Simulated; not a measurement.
# How long does RPA@PBE take for C4H12GeO3?

C4H12GeO3 has 20 atoms, and is taken here as neutral and with spin multiplicity 1. A run at the RPA@PBE/def2-TZVP level (337 basis functions) needed 17 s, on one NVIDIA H100 GPU and 2 threads of an AMD EPYC 7R13 (Zen 3), building on an earlier run. Every run below took under a minute.

Neighbour distances: Ge–O 1.79 to 1.80 Å, Ge–C 1.94 Å, C–O 1.42 Å, C–H 1.11 to 1.12 Å. Single points, computed with an electronic-structure code. Settings: no search from other starts. Hardware for each run: one NVIDIA H100 GPU and 2 threads of an AMD EPYC 7R13 (Zen 3).

| Method | Basis | Energy (hartree) | Correlation energy (hartree) | HOMO–LUMO gap (eV) | Dipole (D) | Wall time | Notes |
| --- | --- | --- | --- | --- | --- | --- | --- |
| PBE-D4 | def2-TZVP (337 functions) | −2461.76575 | – | 5.63 | 0.92 | 17 s | started from an earlier run; also forces |
| B97M-V | def2-TZVP (337 functions) | −2462.07217 | – | 6.32 | – | 18 s | started from an earlier run |
| r²SCAN-D4 | def2-TZVP (337 functions) | −2462.31651 | – | 6.41 | – | 18 s | started from an earlier run |
| HF | 6-31G (114 functions) | −2457.96589 | – | 16.08 | – | 12 s |  |
| LC-ωPBE | def2-TZVP (337 functions) | −2462.03124 | – | 13.26 | – | 14 s | started from an earlier run |
| PBE0-D4 | def2-TZVP (337 functions) | −2461.84172 | – | 8.22 | – | 18 s | started from an earlier run |
| r²SCAN0-D4 | def2-TZVP (337 functions) | −2462.24712 | – | 8.76 | – | 18 s | started from an earlier run |
| MP2 | def2-TZVP (337 functions) | −2460.26034 | −1.63854 | – | – | 13 s | 16 frozen orbitals; started from an earlier run |
| RPA@PBE | def2-TZVP (337 functions) | −2461.11324 | −2.60342 | – | – | 17 s | 16 frozen orbitals; started from an earlier run |

No ratio to PBE-D4/def2-TZVP is drawn for the higher levels, since the runs differ in settings. A busy host probably lengthened these runs.

The RPA@PBE/def2-TZVP run was launched with `dft run in.yaml --threads 2 --pin off --events-out ev --progress --plain --max-ram 32768MiB --backend cuda --devices 0, --max-vram 18GiB`.

Times are wall-clock times, each measured once on a shared host, where other jobs can slow it. Other jobs may have used the GPU too. The times of the program are those of a development build of December 2026. The results hold for the settings shown, and need not be converged.
